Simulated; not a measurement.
# How long does CCSD(T) take for C3H9BO?

C3H9BO (SMILES CCB(C)O) has 14 atoms, and is taken here as neutral and with spin multiplicity 1. A run at the CCSD(T)/def2-TZVPP level (281 basis functions) took 4.1 min, on 4 threads of an Arm Neoverse V2. Every run below took under five minutes.

Neighbour distances include: B–O 1.36 Å, C–C 1.52 Å, B–C 1.57 to 1.58 Å, O–H 0.96 Å. Single points, run with an electronic-structure code. Each run used 4 threads of an Arm Neoverse V2.

| Method | Basis | Energy (hartree) | Correlation energy (hartree) | HOMO–LUMO gap (eV) | Dipole (D) | Wall time | Notes |
| --- | --- | --- | --- | --- | --- | --- | --- |
| BLYP-D4 | def2-TZVPP (281 functions) | −219.88399 | – | 6.46 | – | 2.4 s |  |
| revPBE-D4 | def2-TZVPP (281 functions) | −219.92405 | – | 6.46 | – | 2.1 s |  |
| B97M-V | def2-TZVPP (281 functions) | −219.96310 | – | 7.19 | – | 9.5 s |  |
| r²SCAN-D4 | def2-TZVPP (281 functions) | −219.83971 | – | 7.10 | 1.47 | 5.5 s | also forces |
| HSE06-D4 | def2-TZVPP (281 functions) | −219.69592 | – | 8.06 | – | 3.2 s |  |
| PBE0-D4 | def2-TZVPP (281 functions) | −219.70961 | – | 8.83 | – | 3.0 s |  |
| r²SCANh-D4 | def2-TZVPP (281 functions) | −219.83168 | – | 7.98 | – | 4.9 s |  |
| B2PLYP | def2-TZVPP (281 functions) | −219.77646 | – | – | – | 6.0 s | 5 frozen orbitals |
| MP2 | def2-QZVPP (555 functions) | −219.49408 | −0.93259 | – | – | 31 s | 5 frozen orbitals |
| RPA@PBE | def2-TZVPP (281 functions) | −219.95504 | −1.45162 | – | – | 6.5 s | 5 frozen orbitals |
| CCSD(T) | def2-TZVPP (281 functions) | −219.50666 | −0.95565 | – | – | 4.1 min | 5 frozen orbitals |

On like hardware and at like settings, B2PLYP/def2-TZVPP took about 2.5 times as long as BLYP-D4/def2-TZVPP, RPA@PBE/def2-TZVPP about 2.8 times and CCSD(T)/def2-TZVPP about 110 times. No ratio to BLYP-D4/def2-TZVPP is drawn for r²SCAN-D4/def2-TZVPP or MP2/def2-QZVPP, since the runs differ in settings.

The CCSD(T)/def2-TZVPP run was launched with `dft run in.yaml --threads 4 --pin off --events-out ev --progress --plain --max-ram 10444MiB`.

Each time is the wall time of a single run on a shared host, where other jobs can slow it. The times of the program are those of a development build of December 2026. Unless noted, its times include a search for a lower state from other starts. Results belong to these settings; their convergence is not shown here.
